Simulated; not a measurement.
# C8H8O at 2 levels of theory: results, times and hardware

C8H8O (SMILES CC(=O)c1ccccc1) has 17 atoms, and is taken here as neutral and with spin multiplicity 3, which need not be its ground state. A run at the B97/x2c-TZVPPall level (391 basis functions) needed 17 s, on one NVIDIA H100 GPU and 2 threads of an AMD EPYC 7R13 (Zen 3). Every run below took under a minute.

Neighbour distances: C–O 1.21 Å, C–C 1.38 to 1.51 Å, C–H 1.08 to 1.09 Å. Single point, run with an electronic-structure code. Settings: x2c-TZVPPall (391 functions); unrestricted. B97 took 17 s on one NVIDIA H100 GPU and 2 threads of an AMD EPYC 7R13 (Zen 3). Result: energy −384.95696 hartree.

Neighbour distances: C–O 1.21 Å, C–C 1.38 to 1.51 Å, C–H 1.08 to 1.09 Å. Single point, computed with an electronic-structure code. Settings: def2-SVP (166 functions); unrestricted; no search from other starts. r²SCAN-D4 took 4.8 s on 4 threads of an Intel Xeon Platinum 8488C (Sapphire Rapids). Result: energy −384.27725 hartree.

The B97/x2c-TZVPPall run was launched with `dft run in.yaml --threads 2 --pin off --events-out ev --progress --plain --max-ram 32768MiB --backend cuda --devices 0, --max-vram 18GiB`.

Times are wall-clock times, each measured once on a shared host, where other jobs can slow it. Other jobs may have used the GPU too. The times of the program are those of a development build of December 2026. Unless noted, its times include a search for a lower state from other starts. The results hold for the settings shown, and need not be converged.
